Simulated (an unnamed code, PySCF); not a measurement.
# How long does CCSD(T) take for C4H2F3NSe?

C4H2F3NSe (SMILES FC(F)(F)c1cn[se]c1) has 11 atoms, and is taken here as neutral and with spin multiplicity 1. A run at the CCSD(T)/def2-SVP level (154 basis functions) needed 56 s in the unnamed code, on 4 threads of an Arm Neoverse V2.

Neighbour distances include: N–Se 1.82 Å, C–Se 1.85 Å, C–F 1.34 to 1.35 Å, C–N 1.31 Å. Single points, computed with the unnamed code. Each run used 4 threads of an Arm Neoverse V2.

| Method | Basis | Energy (hartree) | Correlation energy (hartree) | Wall time | Notes |
| --- | --- | --- | --- | --- | --- |
| MP2 | def2-TZVPP (324 functions) | −2907.26876 | −1.83816 | 9.9 s | 17 frozen orbitals |
| CCSD(T) | def2-SVP (154 functions) | −2906.05008 | −1.53179 | 56 s | 17 frozen orbitals |

No ratio is drawn from the two times, since the runs differ in settings.

Another geometry was used too. Neighbour distances include: N–Se 1.77 Å, C–Se 1.83 Å, C–F 1.34 to 1.35 Å, C–N 1.30 Å. TDDFT calculation with polarisability, computed with PySCF 2.14.0 (with in-house routines). Settings: def2-SVPD (226 functions); density fitting; PBE0 (6 singlets and 2 triplets). Result: lowest singlet excitation 5.13 eV, HOMO–LUMO gap 6.09 eV.

Neighbour distances include: N–Se 1.77 Å, C–Se 1.83 Å, C–F 1.34 to 1.35 Å, C–N 1.30 Å. Single point, run with the unnamed code. Settings: def2-SVP (154 functions); no search from other starts. r²SCAN-D4 took 1.9 s on 4 threads of an Arm Neoverse V2. Result: energy −2908.53050 hartree.

The CCSD(T)/def2-SVP run was launched with `dft run input.yaml --threads 4 --pin off --max-ram 7830MiB --events-out events.jsonl --progress --plain --runs-dir runs`.

Each time is the wall time of a single run on a host shared with other jobs, which makes it rough. The times of the unnamed code are those of a development build of December 2026. Unless noted, its times include a search for a lower state from other starts. The results hold for the settings shown, and need not be converged.
